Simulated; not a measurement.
# BaP2N4: results and run times by method

The system is a crystal of composition BaP2N4. A relaxation of cell and atoms at the r²SCAN+rVV10 level (7 atoms, 8×8×8 k mesh) finished in 71 s, on 4 threads of an Arm Neoverse V1. Every run below took under five minutes.

Starting cell: 7 atoms, space group I-42m, edges of 6.802 Å, angles of 146.6°, 146.6° and 47.9°, 13.57 Å³ per atom. Relaxation of cell and atoms, run with an electronic-structure code. Settings: plane waves to 500 eV with PAW; an 8×8×8 k mesh; no spin polarisation. r²SCAN+rVV10 took 71 s on 4 threads of an Arm Neoverse V1. Result: relaxed volume 13.58 Å³/atom, gap 1.55 eV.

Starting cell: 7 atoms, space group I-42m, edges of 6.092 Å, angles of 131.3°, 131.3° and 71.4°, 17.86 Å³ per atom. Relaxation of cell and atoms, computed with an electronic-structure code. Further output: fields on a grid. Settings: plane waves to 420 eV with PAW; a 6×6×6 k mesh; no spin polarisation. PBEsol took 64 s on 4 threads of an Arm Neoverse V1. Result: relaxed volume 13.57 Å³/atom, gap 1.28 eV.

The r²SCAN+rVV10 run was launched with `dft run input.yaml --threads 4 --pin off --max-ram 4608MiB --backend cpu --events-out ev --progress --plain --runs-dir out`.

Times are wall-clock times, each measured once on a host shared with other jobs, which makes it rough. The times of the program are those of a development build of December 2026. Gaps are read on the k mesh, which can miss the band edges. The results hold for the settings shown, and need not be converged.
